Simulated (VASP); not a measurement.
How long does r²SCAN take for Ba2PtO2F2?

The system is a crystal of composition Ba2PtO2F2. A run at the r²SCAN level (7 atoms, 6×6×6 k mesh) needed 12 min in VASP, with 1 MPI rank on an AMD EPYC 7R13 (Zen 3).

Cell: 7 atoms, space group I4/mmm, edges of 4.216, 4.216 and 7.749 Å, angles of 74.2°, 74.2° and 90°, 18.17 Å³ per atom. Single point with forces, stress and fields on a grid, run with VASP 6.6.1. Settings: plane waves to 660 eV with PAW (Ba_sv, F, O, Pt); a 6×6×6 k mesh; no spin polarisation. r²SCAN took 12 min with 1 MPI rank on an AMD EPYC 7R13 (Zen 3). Result: no gap, pressure −2.9 GPa, largest force 0.261 eV/Å.

The time of r²SCAN includes a first step with PBE, which took 2.7 min.

Another cell: 7 atoms, space group I4/mmm, edges of 4.153, 4.153 and 7.634 Å, angles of 74.2°, 74.2° and 90°, 17.36 Å³ per atom. Single point with forces, stress and fields on a grid, computed with VASP 6.6.1. Settings: plane waves to 600 eV with PAW (Ba_sv, F, O, Pt); a 9×9×9 k mesh; no spin polarisation. PBE took 5.4 min with 1 MPI rank on an AMD EPYC (Zen 5). Result: no gap, pressure 3.6 GPa, largest force 0.279 eV/Å.

Each step of the r²SCAN run was launched with:
    mpirun -np 1 vasp_std > vasp.out

Each time is the wall time of a single run on a shared host, where other jobs can slow it. The results hold for the settings shown, and need not be converged.
